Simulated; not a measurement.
# The cost of calculations on La2Hf6O15

The system is a periodic cell of composition La2Hf6O15. A relaxation of cell and atoms at the r²SCAN level (23 atoms, 2×4×4 k mesh) needed 8.8 min, on 8 threads of an Intel Xeon Platinum 8488C (Sapphire Rapids).

Starting cell: 23 atoms, space group P1, edges of 10.439, 5.005 and 5.033 Å, angles of 90°, 11.43 Å³ per atom. Relaxations of cell and atoms, run with an electronic-structure code. Settings: a 2×4×4 k mesh; no spin polarisation.
- PBE (plane waves to 420 eV with PAW (an earlier set)): 6.9 min on 10 threads of an Intel Xeon at 2.3 GHz; relaxed volume 13.55 Å³/atom, gap 3.38 eV
- PBEsol (plane waves to 420 eV with PAW (an earlier set)): 4.2 min on 10 threads of an Intel Xeon at 2.3 GHz; relaxed volume 12.47 Å³/atom, gap 3.56 eV
- r²SCAN (plane waves to 500 eV with PAW (an earlier set)): 8.8 min on 8 threads of an Intel Xeon Platinum 8488C (Sapphire Rapids); relaxed volume 12.79 Å³/atom, gap 4.01 eV

No ratio to PBE is drawn for r²SCAN, since the runs differ in hardware and settings.

The r²SCAN run was launched with `dft run input.yaml --threads 8 --pin off --max-ram 24576MiB --backend cpu --events-out ev --progress --plain --runs-dir out`.

Each time is the wall time of a single run on a host shared with other jobs, which makes it rough. The program was a development build of December 2026, and later builds may differ in speed. Gaps are read on the k mesh, which can miss the band edges. The results hold for the settings shown, and need not be converged.
